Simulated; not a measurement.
# CH6SiTe: results and run times by method

CH6SiTe (SMILES C[SiH2][TeH]) has 9 atoms, and is taken here as neutral and with spin multiplicity 1. A run at the CCSD(T)/def2-SVP level (88 basis functions) finished in 26 s, on 1 thread of an Arm Neoverse V1. Every run below took under five minutes.

Neighbour distances include: Si–Te 2.50 Å, Si–C 1.87 Å, Te–H 1.66 Å, Si–H 1.49 Å. Single points, run with an electronic-structure code. Settings: def2-SVP (88 functions); core potential. Hardware for each run: 1 thread of an Arm Neoverse V1.

| Method | Energy (hartree) | Correlation energy (hartree) | HOMO–LUMO gap (eV) | Wall time | Notes |
| --- | --- | --- | --- | --- | --- |
| PBE | −598.89424 | – | 4.12 | 7.5 s |  |
| SVWN5 | −597.16341 | – | 4.09 | 5.1 s |  |
| r²SCAN | −599.17175 | – | 4.58 | 14 s |  |
| HF | −597.18860 | – | 11.50 | 3.3 s |  |
| B3LYP | −599.23381 | – | 5.54 | 9.3 s |  |
| BHLYP | −599.03431 | – | 7.78 | 11 s |  |
| ωB97M-V | −599.02832 | – | 9.99 | 1.7 min |  |
| MP2 | −597.55963 | −0.37102 | – | 3.9 s | 10 frozen orbitals |
| CCSD(T) | −597.61981 | −0.43121 | – | 26 s | 10 frozen orbitals |

On like hardware and at like settings, r²SCAN took about 1.9 times as long as PBE, ωB97M-V about 14 times and MP2 about 0.52 times. A ratio under one can come from fewer iterations or a quieter host. No ratio to PBE is drawn for CCSD(T), since the runs differ in settings. MP2 gives 86 % of the correlation energy of CCSD(T).

The CCSD(T) run was launched with `dft run run.yaml --threads 1 --pin off --max-ram 2610MiB --events-out events.jsonl --progress --plain --runs-dir runs`.

Each time is the wall time of a single run on a host shared with other jobs, which makes it rough. The times of the program are those of a development build of December 2026. Unless noted, its times include a search for a lower state from other starts. The results hold for the settings shown, and need not be converged.
